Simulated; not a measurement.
# Mg2SeS: results and run times by method

The system is a periodic cell of composition Mg2SeS. A run at the HSE06 level (64 atoms, 1×1×1 k mesh) finished in 17 s, on one NVIDIA GB200 GPU and 8 threads of an Arm Neoverse V2. Every run below took under a minute.

Cell: 64 atoms, space group P1, edges of 10.639 Å, angles of 90°, 18.81 Å³ per atom. Single point with forces, populations and analysis of states, run with an electronic-structure code. Settings: plane waves to 420 eV with PAW; a 1×1×1 k mesh; no spin polarisation. HSE06 took 17 s on one NVIDIA GB200 GPU and 8 threads of an Arm Neoverse V2. Result: gap 3.08 eV, largest force 0.029 eV/Å.

Starting cell: 64 atoms, space group P1, edges of 10.632 Å, angles of 90°, 18.78 Å³ per atom. Relaxation of the atoms and part of the cell, run with an electronic-structure code. Further output: populations. Settings: plane waves to 420 eV with PAW; a 1×1×1 shifted k mesh; no spin polarisation; symmetry off. PBEsol took 3.6 s on one NVIDIA GB200 GPU and 8 threads of an Arm Neoverse V2. Result: relaxed volume 18.81 Å³/atom, gap 2.81 eV.

The HSE06 run was launched with `dft run in.yaml --threads 8 --pin off --max-ram 118750MiB --runs-dir r --events-out ev --progress --plain --backend cuda --devices 0, --max-vram 170GiB`.

Times are wall-clock times, each measured once on a host shared with other jobs, which makes it rough. Other jobs may have used the GPU too. The program was a development build of December 2026, and later builds may differ in speed. Gaps are read on the k mesh, which can miss the band edges. The results hold for the settings shown, and need not be converged.
